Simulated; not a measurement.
# What PBE and CCSD(T) cost for AlBH2OF2

AlBH2OF2 has 7 atoms, and is taken here with a charge of −1 and with spin multiplicity 2. A run at the CCSD(T)/def2-SVP level (84 basis functions) took 30 s, on 1 thread of an Arm Neoverse V1.

Neighbour distances include: Al–F 1.77 Å, Al–B 2.15 Å, B–F 1.36 Å, B–O 1.38 Å. Single points, run with an electronic-structure code. Settings: def2-SVP (84 functions); unrestricted. Each one ran with 1 thread of an Arm Neoverse V1.

| Method | Energy (hartree) | Correlation energy (hartree) | Wall time | Notes |
| --- | --- | --- | --- | --- |
| PBE | −542.81885 | – | 3.6 s |  |
| SVWN5 | −540.13864 | – | 1.7 s |  |
| r²SCAN | −543.10420 | – | 8.4 s |  |
| HF | −541.36441 | – | 1.1 s |  |
| B3LYP | −543.29034 | – | 4.8 s |  |
| PBE0-D4 | −542.85205 | – | 4.8 s |  |
| ωB97M-V | −543.15982 | – | 23 s |  |
| B2PLYP | −542.90202 | – | 6.0 s | 9 frozen orbitals |
| MP2 | −542.06451 | −0.70011 | 1.4 s | 9 frozen orbitals |
| RPA@PBE | −542.38730 | −1.07651 | 4.5 s | 9 frozen orbitals |
| CCSD(T) | −542.10465 | −0.74025 | 30 s | 9 frozen orbitals |

No ratio to PBE is drawn for the higher levels, because of different settings or searches for a lower state. MP2 gives 95 % of the correlation energy of CCSD(T).

The CCSD(T) run was launched with `dft run input.yaml --threads 1 --pin off --max-ram 3480MiB --events-out events.jsonl --progress --plain --runs-dir runs`.

Times are wall-clock times, each measured once on a host shared with other jobs, which makes it rough. The times of the program are those of a development build of December 2026. Unless noted, its times include a search for a lower state from other starts. The results hold for the settings shown, and need not be converged.
